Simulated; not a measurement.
# The cost of calculations on C10H12

C10H12 (SMILES c1ccc2c(c1)CCCC2) has 22 atoms, and is taken here as neutral and with spin multiplicity 3, which need not be its ground state. A run at the B3LYP-D4/def2-TZVP level (382 basis functions) took 2.2 min, on 4 threads of an Arm Neoverse V1. Every run below took under five minutes.

Neighbour distances: C–C 1.39 to 1.53 Å, C–H 1.08 to 1.10 Å. Single point with forces, computed with an electronic-structure code. Settings: def2-TZVP (382 functions); unrestricted. B3LYP-D4 took 2.2 min on 4 threads of an Arm Neoverse V1. Result: energy −388.32919 hartree, dipole 0.71 D.

Another geometry was used too. Neighbour distances: C–C 1.33 to 1.46 Å, C–H 1.04 to 1.05 Å. The geometry need not be a minimum. Single point with forces, run with an electronic-structure code. Settings: def2-mTZVPP (250 functions); unrestricted. PBE took 52 s on 4 threads of an AMD EPYC 7R13 (Zen 3). Result: energy −387.65705 hartree, dipole 1.02 D.

The B3LYP-D4/def2-TZVP run was launched with `dft run input.yaml --threads 4 --pin off --max-ram 11264MiB --backend cpu --events-out ev --progress --plain --runs-dir out`.

Times are wall-clock times, each measured once on a shared host, where other jobs can slow it. The times of the program are those of a development build of December 2026. Unless noted, its times include a search for a lower state from other starts. The results hold for the settings shown, and need not be converged.
